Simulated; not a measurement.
# Timings for BHBr: PBE, CCSDT(Q) and more

BHBr has 3 atoms, and is taken here as neutral and with spin multiplicity 6, which need not be its ground state. A run at the CCSDT(Q)/cc-pVDZ level (46 basis functions) needed 14 s, on 1 thread of an Intel Xeon Platinum 8581C (Emerald Rapids). Every run below took under a minute.

Neighbour distances: B–Br 1.98 Å, B–H 1.28 Å. Single points, computed with an electronic-structure code. Settings: unrestricted. Each one ran with 1 thread of an Intel Xeon Platinum 8581C (Emerald Rapids).

| Method | Basis | Energy (hartree) | Correlation energy (hartree) | Wall time | Notes |
| --- | --- | --- | --- | --- | --- |
| PBE | cc-pVDZ (46 functions) | −2598.62752 | – | 1.5 s |  |
| r²SCAN | cc-pVDZ (46 functions) | −2599.03115 | – | 4.0 s |  |
| HF | cc-pVDZ (46 functions) | −2597.17970 | – | 6.6 s |  |
| B3LYP | cc-pVDZ (46 functions) | −2599.07512 | – | 1.5 s |  |
| PBE0 | cc-pVDZ (46 functions) | −2598.72149 | – | 1.6 s |  |
| ωB97M-V | cc-pVDZ (46 functions) | −2598.87383 | – | 6.5 s |  |
| B2PLYP | cc-pVDZ (46 functions) | −2598.57536 | – | 2.0 s | 15 frozen orbitals |
| MP2 | 6-31G* (52 functions) | −2597.17538 | −0.28225 | 1.6 s | 10 frozen orbitals; density fitting; also forces |
| RPA@PBE | cc-pVDZ (46 functions) | −2597.44716 | −0.28651 | 2.9 s | 15 frozen orbitals |
| CCSD(T) | cc-pVDZ (46 functions) | −2597.35142 | −0.17173 | 5.5 s | 15 frozen orbitals |
| CCSDT(Q) | cc-pVDZ (46 functions) | −2597.35244 | −0.17274 | 14 s | 15 frozen orbitals |

No ratio to PBE/cc-pVDZ is drawn for the higher levels, because of different settings or searches for a lower state. CCSDT(Q)/cc-pVDZ lies 1.02 millihartree below CCSD(T)/cc-pVDZ. A busy host probably lengthened the run of HF/cc-pVDZ.

The CCSDT(Q)/cc-pVDZ run was launched with `dft run in.yaml --threads 1 --pin off --events-out ev --progress --plain --max-ram 2393MiB`.

Each time is the wall time of a single run on a host shared with other jobs, which makes it rough. The times of the program are those of a development build of December 2026. Unless noted, its times include a search for a lower state from other starts. The results hold for the settings shown, and need not be converged.
